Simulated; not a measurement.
# What LDA and r²SCAN cost for WCrP2

The system is a crystal of composition WCrP2. A run at the r²SCAN level (8 atoms, 10×6×6 k mesh) took 1.8 min, on 2 threads of an Arm Neoverse V2. Every run below took under five minutes.

Cell: 8 atoms, space group Pmc2_1, edges of 3.172, 6.082 and 5.510 Å, angles of 90°, 13.29 Å³ per atom. Single points with forces, stress, Bader charges and fields on a grid, run with an electronic-structure code. Settings: a 10×6×6 k mesh; no spin polarisation. Each run used 2 threads of an Arm Neoverse V2.
- LDA (plane waves to 420 eV with PAW): 61 s; no gap, pressure −8.1 GPa, largest force 0.130 eV/Å
- r²SCAN (plane waves to 500 eV with PAW): 1.8 min; no gap, pressure −0.1 GPa, largest force 0.016 eV/Å

No cost ratio is given, since the runs differ in settings.

The r²SCAN run was launched with `dft run input.yaml --threads 2 --pin off --max-ram 4096MiB --backend cpu --events-out ev --progress --plain --runs-dir out`.

Each time is the wall time of a single run on a host shared with other jobs, which makes it rough. The times of the program are those of a development build of December 2026. Results belong to these settings; their convergence is not shown here.
